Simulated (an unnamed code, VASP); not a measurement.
# CsCrP2S7: results and run times by method

The system is a crystal of composition CsCrP2S7. A run at the r²SCAN level (11 atoms, 5×5×5 k mesh) finished in 33 min in VASP, with 1 MPI rank on an Intel Xeon (Emerald Rapids).

Cell: 11 atoms, space group C2, edges of 6.475, 6.475 and 6.808 Å, angles of 84.9°, 84.9° and 96.1°, 25.58 Å³ per atom. Single point with forces, stress, bands on a path, DOS, populations and fields on a grid, run with the unnamed code. Settings: plane waves to 420 eV with PAW; a 5×5×5 k mesh; no spin polarisation; started from an earlier run; PBE. Result: no gap, pressure −0.4 GPa, largest force 0.734 eV/Å.

The forces show that the atoms are well away from equilibrium.

Another cell: 11 atoms, space group C2, edges of 6.379, 6.379 and 6.707 Å, angles of 84.9°, 84.9° and 96.1°, 24.45 Å³ per atom. Single point with forces and stress, computed with VASP 6.6.1. Settings: plane waves to 550 eV with PAW (Cr_pv, Cs_sv, P, S); a 5×5×5 k mesh; no spin polarisation. r²SCAN took 33 min with 1 MPI rank on an Intel Xeon (Emerald Rapids). Result: no gap, pressure 0.6 GPa, largest force 0.763 eV/Å.

The forces show that the atoms are well away from equilibrium. The time of r²SCAN includes a first step with PBE, which took 7.8 min.

Each step of the r²SCAN run was launched with `mpirun -np 1 vasp_std > vasp.out`.

Each time is the wall time of a single run on a host shared with other jobs, which makes it rough. The unnamed code was a development build of December 2026. Results belong to these settings; their convergence is not shown here.
